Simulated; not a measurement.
# C4H12B4: results and run times by method

C4H12B4 has 20 atoms, and is taken here as neutral and with spin multiplicity 1. A run at the CCSD(T)/def2-SVP level (172 basis functions) finished in 68 s, on 4 threads of an Arm Neoverse V1, building on an earlier run.

Neighbour distances include: C–C 1.43 to 1.53 Å, B–C 1.53 to 1.76 Å, B–B 1.74 to 1.79 Å, C–H 1.10 Å. Single points, computed with an electronic-structure code. Settings: no search from other starts. Each run used 4 threads of an Arm Neoverse V1.

| Method | Basis | Energy (hartree) | Correlation energy (hartree) | HOMO–LUMO gap (eV) | Dipole (D) | Wall time | Notes |
| --- | --- | --- | --- | --- | --- | --- | --- |
| PBE-D4 | def2-TZVP (320 functions) | −258.77025 | – | 5.17 | 1.62 | 6.0 s | started from an earlier run; also forces |
| revPBE-D4 | def2-TZVP (320 functions) | −259.12602 | – | 5.18 | – | 4.8 s | started from an earlier run |
| r²SCAN-D4 | def2-TZVP (320 functions) | −258.98554 | – | 5.56 | – | 9.5 s | started from an earlier run |
| HF | STO-3G (52 functions) | −254.06159 | – | 15.66 | – | 0.30 s |  |
| CAM-B3LYP-D4 | def2-TZVP (320 functions) | −258.97798 | – | 9.45 | – | 8.0 s | started from an earlier run |
| PBE0-D4 | def2-TZVP (320 functions) | −258.82738 | – | 7.13 | – | 11 s | started from an earlier run |
| r²SCAN0-D4 | def2-TZVP (320 functions) | −258.97280 | – | 7.36 | – | 12 s | started from an earlier run |
| MP2 | def2-TZVP (320 functions) | −258.36308 | −1.11776 | – | – | 8.5 s | 8 frozen orbitals; started from an earlier run |
| CCSD(T) | def2-SVP (172 functions) | −258.05205 | −1.07201 | – | – | 68 s | 8 frozen orbitals; started from an earlier run |

No ratio to PBE-D4/def2-TZVP is drawn for the higher levels, since the runs differ in settings.

The CCSD(T)/def2-SVP run was launched with `dft run in.yaml --threads 4 --pin off --events-out ev --progress --plain --max-ram 4787MiB`.

Each time is the wall time of a single run on a host shared with other jobs, which makes it rough. The times of the program are those of a development build of December 2026. The results hold for the settings shown, and need not be converged.
